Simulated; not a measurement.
# How long does r²SCAN take for CH6AlFOSn?

CH6AlFOSn has 11 atoms, and is taken here as neutral and with spin multiplicity 1. A run at the r²SCAN-D4/def2-SVP level (116 basis functions) finished in 3.3 s, on 2 threads of an AMD EPYC 7R43 (Zen 3).

Neighbour distances include: Al–Sn 2.82 Å, Sn–O 2.01 Å, Al–F 1.65 Å, Al–C 2.07 Å. Single points, run with an electronic-structure code. Each run used 2 threads of an AMD EPYC 7R43 (Zen 3).

| Method | Basis | Energy (hartree) | HOMO–LUMO gap (eV) | Wall time | Notes |
| --- | --- | --- | --- | --- | --- |
| r²SCAN-D4 | def2-SVP (116 functions) | −673.25909 | 3.37 | 3.3 s | no search from other starts; core potential |
| HF | STO-3G (57 functions) | −6414.92586 | – | 0.95 s |  |

No ratio is drawn from the two times, since the runs differ in settings.

The r²SCAN-D4/def2-SVP run was launched with `dft run input.yaml --threads 2 --pin off --max-ram 4350MiB --events-out events.jsonl --progress --plain --runs-dir runs`.

Times are wall-clock times, each measured once on a host shared with other jobs, which makes it rough. The program was a development build of December 2026, and later builds may differ in speed. Unless noted, its times include a search for a lower state from other starts. The results hold for the settings shown, and need not be converged.
